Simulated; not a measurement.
# How long does PBE0 take for C2H3AuOSe?

C2H3AuOSe has 8 atoms, and is taken here with a charge of −1 and with spin multiplicity 2. A run at the PBE0-D4/def2-TZVPD level (241 basis functions) finished in 44 s, on 2 threads of an Arm Neoverse V1, building on an earlier run. Every run below took under a minute.

Neighbour distances include: Au–Se 2.40 Å, Au–C 1.94 Å, C–Se 1.98 Å, C–O 1.15 Å. Single points, run with an electronic-structure code. Settings: def2-TZVPD (241 functions); unrestricted; no search from other starts; core potential; started from an earlier run. Each run used 2 threads of an Arm Neoverse V1.
- PBE-D4: 14 s; energy −2690.19442 hartree
- r²SCAN-D4: 30 s; energy −2690.64902 hartree
- PBE0-D4: 44 s; energy −2690.21748 hartree

No ratio to PBE-D4 is drawn for r²SCAN-D4 or PBE0-D4, because of a start from an earlier run. The highest filled level lies above zero in at least one run, where the extra charge is then held only by the finite basis.

The PBE0-D4 run was launched with `dft run in.yaml --threads 2 --pin off --events-out ev --progress --plain --max-ram 4352MiB`.

Each time is the wall time of a single run on a shared host, where other jobs can slow it. The program was a development build of December 2026, and later builds may differ in speed. Results belong to these settings; their convergence is not shown here.
